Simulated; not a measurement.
# SrTaF7 at 4 levels of theory: results, times and hardware

The system is a crystal of composition SrTaF7. A run at the HSE06 level (18 atoms, 4×2×2 k mesh) finished in 34 s, on one NVIDIA H100 GPU and 4 threads of an AMD EPYC 7R13 (Zen 3). Every run below took under a minute.

Cell: 18 atoms, space group P2_1/m, edges of 4.872, 7.217 and 6.716 Å, angles of 90°, 94.3° and 90°, 13.08 Å³ per atom. Single points with forces, stress and bands on a path, computed with an electronic-structure code. Settings: no spin polarisation. Each one ran with one NVIDIA H100 GPU and 4 threads of an AMD EPYC 7R13 (Zen 3).

| Method | Basis | k mesh | Gap (eV) | Pressure (GPa) | Largest force (eV/Å) | Wall time | Notes |
| --- | --- | --- | --- | --- | --- | --- | --- |
| PBE | PAW, 420 eV | 6×4×4 | 5.76 | 4.8 | 0.327 | 3.7 s |  |
| r²SCAN | PAW, 500 eV | 6×4×4 | 6.31 | 0.0 | 0.004 | 5.6 s |  |
| HSE06 | PAW, 420 eV | 4×2×2 | 7.89 | 0.6 | 0.192 | 34 s |  |
| PBE0 | PAW, 420 eV | 4×2×2 | 8.69 | 0.6 | 0.178 | 30 s | also fields on a grid |

No ratio to PBE is drawn for r²SCAN, HSE06 or PBE0, since the runs differ in settings.

Starting cell: 18 atoms, space group P2_1/m, edges of 4.989, 7.347 and 6.834 Å, angles of 90°, 94.6° and 90°, 13.87 Å³ per atom. Relaxation of cell and atoms, run with an electronic-structure code. Settings: plane waves to 500 eV with PAW; a 6×4×4 k mesh; no spin polarisation. r²SCAN took 19 s on one NVIDIA H100 GPU and 4 threads of an AMD EPYC 7R13 (Zen 3). Result: relaxed volume 13.08 Å³/atom, gap 6.31 eV.

Each time is the wall time of a single run on a host shared with other jobs, which makes it rough. Other jobs may have used the GPU too. The program was a development build of December 2026, and later builds may differ in speed. Gaps are read on the k mesh, which can miss the band edges. Results belong to these settings; their convergence is not shown here.
